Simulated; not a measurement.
# How long does CCSD(T) take for C2H9PSi?

C2H9PSi has 13 atoms, and is taken here as neutral and with spin multiplicity 1. A run at the CCSD(T)/def2-TZVP level (190 basis functions) took 36 s, on 4 threads of an Intel Xeon at 2.7 GHz, building on an earlier run. Every run below took under a minute.

Neighbour distances: Si–P 2.27 Å, C–P 1.88 Å, Si–H 1.51 Å, C–H 1.11 Å. Single points, computed with an electronic-structure code. Settings: def2-TZVP (190 functions); no search from other starts; started from an earlier run. Each one ran with 4 threads of an Intel Xeon at 2.7 GHz.

| Method | Energy (hartree) | Correlation energy (hartree) | HOMO–LUMO gap (eV) | Wall time | Notes |
| --- | --- | --- | --- | --- | --- |
| LDA | −709.29636 | – | 4.86 | 1.4 s |  |
| PBE-D4 | −712.09965 | – | 5.00 | 2.2 s |  |
| r²SCAN-D4 | −712.41747 | – | 5.53 | 3.4 s |  |
| HF | −710.69488 | – | 12.25 | 1.9 s |  |
| HSE06-D4 | −712.15621 | – | 6.11 | 2.9 s |  |
| r²SCAN0-D4 | −712.40417 | – | 7.21 | 4.2 s |  |
| ωB97M-V | −712.41219 | – | 10.62 | 8.1 s |  |
| RPA@PBE | −711.75473 | −1.11133 | – | 4.0 s | 12 frozen orbitals |
| CCSD(T) | −711.40800 | −0.71311 | – | 36 s | 12 frozen orbitals |

No ratio to PBE-D4 is drawn for the higher levels, because of a start from an earlier run.

The CCSD(T) run was launched with `dft run in.yaml --threads 4 --pin off --events-out ev --progress --plain --max-ram 3916MiB`.

Each time is the wall time of a single run on a host shared with other jobs, which makes it rough. The program was a development build of December 2026, and later builds may differ in speed. Results belong to these settings; their convergence is not shown here.
